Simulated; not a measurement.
# Timings for C2H5B2Cl: LDA, CCSD(T) and more

C2H5B2Cl has 10 atoms, and is taken here as neutral and with spin multiplicity 1. A run at the CCSD(T)/def2-TZVPP level (236 basis functions) finished in 2.1 min, on 2 threads of an Intel Xeon 6975P-C (Granite Rapids). Every run below took under five minutes.

Neighbour distances include: C–Cl 1.82 Å, B–Cl 1.96 Å, B–C 1.49 to 1.70 Å, B–B 1.60 Å. Single points, computed with an electronic-structure code. Hardware for each run: 2 threads of an Intel Xeon 6975P-C (Granite Rapids).

| Method | Basis | Energy (hartree) | Correlation energy (hartree) | HOMO–LUMO gap (eV) | Dipole (D) | Wall time | Notes |
| --- | --- | --- | --- | --- | --- | --- | --- |
| LDA | def2-TZVPP (236 functions) | −586.30320 | – | 3.43 | – | 1.1 s |  |
| BLYP-D4 | def2-TZVPP (236 functions) | −589.03766 | – | 3.57 | – | 1.8 s |  |
| B97M-V | def2-TZVPP (236 functions) | −589.00784 | – | 4.11 | – | 6.0 s |  |
| r²SCAN-D4 | def2-TZVPP (236 functions) | −588.98482 | – | 3.99 | 1.21 | 3.4 s | also forces |
| BHLYP-D4 | def2-TZVPP (236 functions) | −589.02195 | – | 7.85 | – | 2.4 s |  |
| HSE06-D4 | def2-TZVPP (236 functions) | −588.76721 | – | 4.92 | – | 2.6 s |  |
| PBE0-D4 | def2-TZVPP (236 functions) | −588.78394 | – | 5.71 | – | 2.2 s |  |
| B2PLYP | def2-TZVPP (236 functions) | −588.83482 | – | – | – | 4.3 s | 9 frozen orbitals |
| MP2 | def2-QZVPP (448 functions) | −588.27682 | −0.78717 | – | – | 18 s | 9 frozen orbitals |
| RPA@PBE | def2-TZVPP (236 functions) | −588.65790 | −1.23551 | – | – | 4.2 s | 9 frozen orbitals |
| CCSD(T) | def2-TZVPP (236 functions) | −588.28839 | −0.81729 | – | – | 2.1 min | 9 frozen orbitals |

On like hardware and at like settings, B2PLYP/def2-TZVPP took about 3.9 times as long as LDA/def2-TZVPP, RPA@PBE/def2-TZVPP about 3.8 times and CCSD(T)/def2-TZVPP about 110 times. No ratio to LDA/def2-TZVPP is drawn for r²SCAN-D4/def2-TZVPP or MP2/def2-QZVPP, since the runs differ in settings.

The CCSD(T)/def2-TZVPP run was launched with `dft run in.yaml --threads 2 --pin off --events-out ev --progress --plain --max-ram 4352MiB`.

Each time is the wall time of a single run on a host shared with other jobs, which makes it rough. The program was a development build of December 2026, and later builds may differ in speed. Unless noted, its times include a search for a lower state from other starts. The results hold for the settings shown, and need not be converged.
